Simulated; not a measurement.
# Timings for C2H5GeN: BLYP, CCSD(T) and more

C2H5GeN (SMILES [GeH3][CH]1C=N1) has 9 atoms, and is taken here as neutral and with spin multiplicity 1. A run at the CCSD(T)/def2-TZVPP level (211 basis functions) finished in 2.6 min, on 2 threads of an Arm Neoverse V1. Every run below took under five minutes.

Neighbour distances include: Ge–C 1.95 Å, C–N 1.24 to 1.55 Å, C–C 1.45 Å, Ge–H 1.54 Å. Single points, computed with an electronic-structure code. Each one ran with 2 threads of an Arm Neoverse V1.

| Method | Basis | Energy (hartree) | Correlation energy (hartree) | HOMO–LUMO gap (eV) | Dipole (D) | Wall time | Notes |
| --- | --- | --- | --- | --- | --- | --- | --- |
| BLYP-D4 | def2-TZVPP (211 functions) | −2210.94354 | – | 4.72 | – | 2.8 s |  |
| revPBE-D4 | def2-TZVPP (211 functions) | −2210.75257 | – | 4.77 | – | 2.8 s |  |
| B97M-V | def2-TZVPP (211 functions) | −2210.53565 | – | 5.38 | – | 14 s |  |
| r²SCAN-D4 | def2-TZVPP (211 functions) | −2210.83975 | – | 5.20 | 2.09 | 7.0 s | also forces |
| HSE06-D4 | def2-TZVPP (211 functions) | −2210.50134 | – | 6.35 | – | 4.3 s |  |
| PBE0-D4 | def2-TZVPP (211 functions) | −2210.50883 | – | 7.15 | – | 3.9 s |  |
| r²SCANh-D4 | def2-TZVPP (211 functions) | −2210.82405 | – | 6.10 | – | 7.0 s |  |
| PBE-QIDH | def2-TZVPP (211 functions) | −2210.15378 | – | – | – | 8.0 s | 12 frozen orbitals |
| MP2 | def2-QZVPP (410 functions) | −2209.53834 | −1.07900 | – | – | 34 s | 12 frozen orbitals |
| RPA@PBE | def2-TZVPP (211 functions) | −2209.60525 | −1.25053 | – | – | 7.0 s | 12 frozen orbitals |
| CCSD(T) | def2-TZVPP (211 functions) | −2209.25192 | −0.84054 | – | – | 2.6 min | 12 frozen orbitals |

On like hardware and at like settings, PBE-QIDH/def2-TZVPP took about 2.9 times as long as BLYP-D4/def2-TZVPP, RPA@PBE/def2-TZVPP about 2.5 times and CCSD(T)/def2-TZVPP about 55 times. No ratio to BLYP-D4/def2-TZVPP is drawn for r²SCAN-D4/def2-TZVPP or MP2/def2-QZVPP, since the runs differ in settings.

The CCSD(T)/def2-TZVPP run was launched with `dft run in.yaml --threads 2 --pin off --events-out ev --progress --plain --max-ram 4352MiB`.

Times are wall-clock times, each measured once on a shared host, where other jobs can slow it. The times of the program are those of a development build of December 2026. Unless noted, its times include a search for a lower state from other starts. The results hold for the settings shown, and need not be converged.
